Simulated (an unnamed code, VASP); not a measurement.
# What r²SCAN cost for MgTlF3

The system is a crystal of composition MgTlF3. A relaxation of cell and atoms at the r²SCAN+rVV10 level (10 atoms, 6×6×6 k mesh) finished in 90 s in the unnamed code, on 4 threads of an Arm Neoverse V1.

Starting cell: 10 atoms, space group R-3, edges of 7.558 Å, angles of 41.5°, 17.11 Å³ per atom. Relaxation of cell and atoms, run with the unnamed code. Settings: plane waves to 500 eV with PAW; a 6×6×6 k mesh; no spin polarisation. r²SCAN+rVV10 took 90 s on 4 threads of an Arm Neoverse V1. Result: relaxed volume 16.46 Å³/atom, gap 3.41 eV.

The cell is the same as at the start above. Single point with forces and stress, run with VASP 6.6.1. Settings: plane waves to 600 eV with PAW (F, Mg, Tl_d); a 6×6×6 k mesh; no spin polarisation; PBEsol. Result: gap 3.46 eV, pressure −0.4 GPa, largest force 0.028 eV/Å.

The r²SCAN+rVV10 run was launched with `dft run input.yaml --threads 4 --pin off --max-ram 4608MiB --backend cpu --events-out ev --progress --plain --runs-dir out`.

Times are wall-clock times, each measured once on a shared host, where other jobs can slow it. The unnamed code was a development build of December 2026, and later builds may differ in speed. Gaps are read on the k mesh, which can miss the band edges. Results belong to these settings; their convergence is not shown here.
